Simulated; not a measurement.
# How long does CCSD(T) take for AlSiNH2?

AlSiNH2 has 5 atoms, and is taken here as neutral and with spin multiplicity 1. A run at the CCSD(T)/def2-TZVPP level (143 basis functions) took 3.7 s, on 2 threads of an Arm Neoverse V2. Every run below took under ten seconds.

Neighbour distances: Si–N 1.57 Å, Al–N 1.78 Å, Al–H 1.58 Å. Single points, computed with an electronic-structure code. Settings: def2-TZVPP (143 functions). Each run used 2 threads of an Arm Neoverse V2.

| Method | Energy (hartree) | Correlation energy (hartree) | HOMO–LUMO gap (eV) | Wall time | Notes |
| --- | --- | --- | --- | --- | --- |
| PBE-D4 | −587.57085 | – | – | 1.1 s |  |
| r²SCAN-D4 | −587.83282 | – | – | 2.6 s |  |
| B3LYP-D4 | −587.97543 | – | – | 1.4 s |  |
| PBE0-D4 | −587.61612 | – | 5.79 | 1.4 s |  |
| ωB97M-V | −587.87240 | – | – | 4.8 s |  |
| CCSD(T) | −586.93404 | −0.41729 | – | 3.7 s | 11 frozen orbitals |

With matching settings and hardware, r²SCAN-D4 took about 2.5 times as long as PBE-D4, ωB97M-V about 4.5 times and CCSD(T) about 3.5 times.

The CCSD(T) run was launched with `dft run in.yaml --threads 2 --pin off --events-out ev --progress --plain --max-ram 4352MiB`.

Times are wall-clock times, each measured once on a host shared with other jobs, which makes it rough. The program was a development build of December 2026, and later builds may differ in speed. Unless noted, its times include a search for a lower state from other starts. Results belong to these settings; their convergence is not shown here.
